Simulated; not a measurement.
What wPBEh and RPA@PBE cost for CH3ClGaNO

CH3ClGaNO (SMILES C=[N][Ga]([OH])[Cl]) has 8 atoms, and is taken here as neutral and with spin multiplicity 3, which need not be its ground state. A run at the RPA@PBE/6-31G* level (98 basis functions) finished in 8.0 s, on 4 threads of an AMD EPYC 9R45 (Zen 5). Every run below took under ten seconds.

Neighbour distances include: Ga–Cl 2.13 Å, Ga–O 1.78 Å, Ga–N 1.86 Å, C–N 1.26 Å. Single point, run with an electronic-structure code. Settings: 6-31G* (98 functions); restricted open-shell. RPA@PBE (17 frozen orbitals) took 8.0 s on 4 threads of an AMD EPYC 9R45 (Zen 5). Result: energy −2552.47939 hartree, correlation energy −1.23658 hartree.

Another geometry was used too. Neighbour distances include: Ga–Cl 2.35 Å, Ga–O 1.59 Å, Ga–N 1.92 Å, C–N 1.34 Å. The geometry need not be a minimum. Single point, run with an electronic-structure code. Settings: def2-TZVPP (225 functions); unrestricted. wPBEh took 4.1 s on 4 threads of an AMD EPYC 9R45 (Zen 5). Result: energy −2554.33620 hartree.

The RPA@PBE/6-31G* run was launched with:
    dft run in.yaml --threads 4 --pin off --events-out ev --progress --plain --max-ram 10444MiB

Times are wall-clock times, each measured once on a host shared with other jobs, which makes it rough. The program was a development build of December 2026, and later builds may differ in speed. Unless noted, its times include a search for a lower state from other starts. Results belong to these settings; their convergence is not shown here.
